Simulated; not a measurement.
# What PBE and CCSD(T) cost for CH2NOSi

CH2NOSi has 6 atoms, and is taken here with a charge of +1 and with spin multiplicity 1. A run at the CCSD(T)/def2-TZVP level (142 basis functions) needed 29 s, on 1 thread of an Arm Neoverse V2. Every run below took under a minute.

Neighbour distances: Si–N 1.63 Å, C–O 1.15 Å, C–N 1.23 Å, Si–H 1.47 Å. Single points, computed with an electronic-structure code. Settings: def2-TZVP (142 functions). Each run used 1 thread of an Arm Neoverse V2.

| Method | Energy (hartree) | Correlation energy (hartree) | Wall time | Notes |
| --- | --- | --- | --- | --- |
| PBE | −458.23084 | – | 2.0 s |  |
| r²SCAN | −458.44898 | – | 4.8 s |  |
| HF | −457.10038 | – | 1.4 s |  |
| B3LYP | −458.58573 | – | 2.7 s |  |
| PBE0-D4 | −458.25272 | – | 2.6 s |  |
| ωB97M-V | −458.49461 | – | 11 s |  |
| MP2 | −457.74923 | −0.64884 | 2.2 s | 8 frozen orbitals |
| CCSD(T) | −457.79198 | −0.69159 | 29 s | 8 frozen orbitals |

With matching settings and hardware, r²SCAN took about 2.4 times as long as PBE, ωB97M-V about 5.3 times and MP2 about 1.1 times. No ratio to PBE is drawn for CCSD(T), since the runs differ in settings. MP2 gives 94 % of the correlation energy of CCSD(T).

The CCSD(T) run was launched with `dft run job.yaml --threads 1 --pin off --max-ram 3480MiB --events-out events.jsonl --progress --plain --runs-dir runs`.

Times are wall-clock times, each measured once on a host shared with other jobs, which makes it rough. The program was a development build of December 2026, and later builds may differ in speed. Unless noted, its times include a search for a lower state from other starts. Results belong to these settings; their convergence is not shown here.
